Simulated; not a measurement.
# How long does r²SCAN take for Mn4Cu?

The system is a crystal of composition Mn4Cu. A run at the r²SCAN level (5 atoms, 12×12×12 k mesh) took 6.3 min, on 1 thread of an Intel Xeon at 2.7 GHz.

Cell: 5 atoms, space group R-3m, edges of 10.453 Å, angles of 13.7°, 11.13 Å³ per atom. Single points with forces, stress and populations, computed with an electronic-structure code. Settings: spin-polarised.

| Method | Basis | k mesh | Gap (eV) | Pressure (GPa) | Largest force (eV/Å) | Net moment (μB) | Wall time | Hardware | Notes |
| --- | --- | --- | --- | --- | --- | --- | --- | --- | --- |
| PBE | PAW, 420 eV | 18×18×18 | none | −0.6 | 0.052 | 0.07 | 8.9 min | 1 thread, Arm Neoverse V2 | also fields on a grid |
| PBEsol | PAW, 420 eV | 12×12×12 | none | −11.8 | 0.264 | 0.10 | 4.8 min | 1 thread, Arm Neoverse V1 |  |
| r²SCAN | PAW, 500 eV | 12×12×12 | none | 17.8 | 0.970 | 0.03 | 6.3 min | 1 thread, Intel Xeon at 2.7 GHz |  |

No ratio to PBE is drawn for r²SCAN, since the runs differ in hardware and settings.

Starting cell: 5 atoms, space group R-3m, edges of 10.627 Å, angles of 15°, 14.05 Å³ per atom. Relaxation of cell and atoms, run with an electronic-structure code. Further output: populations and fields on a grid. Settings: plane waves to 500 eV with PAW; a 12×12×12 k mesh; spin-polarised. r²SCAN took 5.5 min on 2 threads of an Intel Xeon 6975P-C (Granite Rapids). Result: relaxed volume 13.90 Å³/atom, no gap, net moment 0.80 μB.

The r²SCAN (single point) run was launched with `dft run input.yaml --threads 1 --pin off --max-ram 2560MiB --backend cpu --events-out ev --progress --plain --runs-dir out`.

Times are wall-clock times, each measured once on a shared host, where other jobs can slow it. The times of the program are those of a development build of December 2026. With spin, its times can include a search for a lower state. Some runs may not have reached the lowest state. The results hold for the settings shown, and need not be converged.
